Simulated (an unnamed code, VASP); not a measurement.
# The cost of calculations on RuTeSe

The system is a periodic cell of composition RuTeSe. A relaxation of cell and atoms at the r²SCAN+rVV10 level (6 atoms, 6×6×4 k mesh) needed 4.2 h in VASP, with 1 MPI rank on an AMD EPYC (Zen 5).

Starting cell: 6 atoms, edges of 3.894, 3.888 and 9.481 Å, angles of 90°, 23.92 Å³ per atom. Relaxation of cell and atoms, computed with VASP 6.6.1. Settings: plane waves to 550 eV with PAW (Ru_pv, Se, Te); a 6×6×4 k mesh; no spin polarisation. r²SCAN+rVV10 took 4.2 h with 1 MPI rank on an AMD EPYC (Zen 5). Result: relaxed volume 24.92 Å³/atom, no gap.

The time of r²SCAN+rVV10 includes a first relaxation with PBE, which took 60 min.

Starting cell: 6 atoms, space group P1, edges of 3.899, 3.824 and 9.610 Å, angles of 89.9°, 90.5° and 91.6°, 23.87 Å³ per atom. Relaxation of cell and atoms, computed with the unnamed code. Settings: plane waves to 420 eV with PAW; a 4×4×2 k mesh; no spin polarisation; PBEsol. Result: relaxed volume 23.92 Å³/atom, no gap.

Each step of the r²SCAN+rVV10 run was launched with `mpirun -np 1 vasp_std > vasp.out`.

Each time is the wall time of a single run on a host shared with other jobs, which makes it rough. The unnamed code was a development build of December 2026. The results hold for the settings shown, and need not be converged.
